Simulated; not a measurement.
# How long does r²SCAN take for SbN2H4OCl?

SbN2H4OCl (SMILES [NH2][Sb]([NH2])(=[O])[Cl]) has 9 atoms, and is taken here as neutral and with spin multiplicity 1. A run at the r²SCAN-D4/def2-SVP level (106 basis functions) finished in 2.5 s, on 2 threads of an Arm Neoverse V2. Every run below took under ten seconds.

Neighbour distances: Sb–Cl 2.30 Å, Sb–O 1.74 Å, Sb–N 1.97 to 1.98 Å, N–H 1.01 Å. Single points, computed with an electronic-structure code. Hardware for each run: 2 threads of an Arm Neoverse V2.
- r²SCAN-D4 (def2-SVP, 106 functions; no search from other starts; core potential): 2.5 s; energy −887.22606 hartree, HOMO–LUMO gap 4.46 eV
- HF (STO-3G, 55 functions): 0.52 s; energy −6889.49997 hartree

No ratio is drawn from the two times, since the runs differ in settings.

The r²SCAN-D4/def2-SVP run was launched with `dft run input.yaml --threads 2 --pin off --max-ram 4350MiB --events-out events.jsonl --progress --plain --runs-dir runs`.

Times are wall-clock times, each measured once on a host shared with other jobs, which makes it rough. The program was a development build of December 2026, and later builds may differ in speed. Unless noted, its times include a search for a lower state from other starts. Results belong to these settings; their convergence is not shown here.
